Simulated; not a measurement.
# CH2FSi at 6 levels of theory: results, times and hardware

CH2FSi has 5 atoms, and is taken here with a charge of +1 and with spin multiplicity 1. A run at the CCSD(T)/def2-TZVPP level (132 basis functions) took 11 s, on 2 threads of an Arm Neoverse V2. Every run below took under a minute.

Neighbour distances: Si–F 1.55 Å, Si–C 1.73 Å, Si–H 1.46 Å, C–H 1.08 Å. Single points, computed with an electronic-structure code. Settings: def2-TZVPP (132 functions). Hardware for each run: 2 threads of an Arm Neoverse V2.
- PBE-D4: 1.4 s; energy −427.98286 hartree
- r²SCAN-D4: 2.3 s; energy −428.18675 hartree
- B3LYP-D4: 1.9 s; energy −428.31051 hartree
- PBE0-D4: 1.8 s; energy −428.01246 hartree, HOMO–LUMO gap 2.72 eV
- ωB97M-V: 12 s; energy −428.22641 hartree
- CCSD(T) (7 frozen orbitals): 11 s; energy −427.60491 hartree, correlation energy −0.50941 hartree

With matching settings and hardware, r²SCAN-D4 took about 1.7 times as long as PBE-D4, ωB97M-V about 8.2 times and CCSD(T) about 7.5 times.

The CCSD(T) run was launched with `dft run in.yaml --threads 2 --pin off --events-out ev --progress --plain --max-ram 4352MiB`.

Times are wall-clock times, each measured once on a host shared with other jobs, which makes it rough. The times of the program are those of a development build of December 2026. Unless noted, its times include a search for a lower state from other starts. The results hold for the settings shown, and need not be converged.
